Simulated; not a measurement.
# What PBE and r²SCAN cost for Li2BaV2MnO8

The system is a periodic cell of composition Li2BaV2MnO8. A run at the r²SCAN level (14 atoms, 5×5×4 k mesh) finished in 94 s, on 4 threads of an Arm Neoverse V1. Every run below took under five minutes.

Cell: 14 atoms, edges of 5.351, 5.354 and 7.399 Å, angles of 90.1°, 90° and 120°, 13.12 Å³ per atom. Single points with forces, stress, populations and field gradients, run with an electronic-structure code. Settings: a 5×5×4 k mesh; spin-polarised. Each one ran with 4 threads of an Arm Neoverse V1.

| Method | Basis | Gap (eV) | Pressure (GPa) | Largest force (eV/Å) | Net moment (μB) | Wall time | Notes |
| --- | --- | --- | --- | --- | --- | --- | --- |
| PBE+U | PAW, 420 eV | 2.71 | −1.4 | 0.437 | 5.00 | 53 s | U = 3.9 eV on Mn; also fields on a grid |
| r²SCAN | PAW, 500 eV | 2.11 | −5.7 | 0.418 | 5.00 | 94 s |  |

No ratio is drawn from the two times, since the runs differ in settings.

The r²SCAN run was launched with `dft run input.yaml --threads 4 --pin off --max-ram 8192MiB --backend cpu --events-out ev --progress --plain --runs-dir out`.

Each time is the wall time of a single run on a host shared with other jobs, which makes it rough. The times of the program are those of a development build of December 2026. With spin, its times can include a search for a lower state. Gaps are read on the k mesh, which can miss the band edges. Results belong to these settings; their convergence is not shown here.
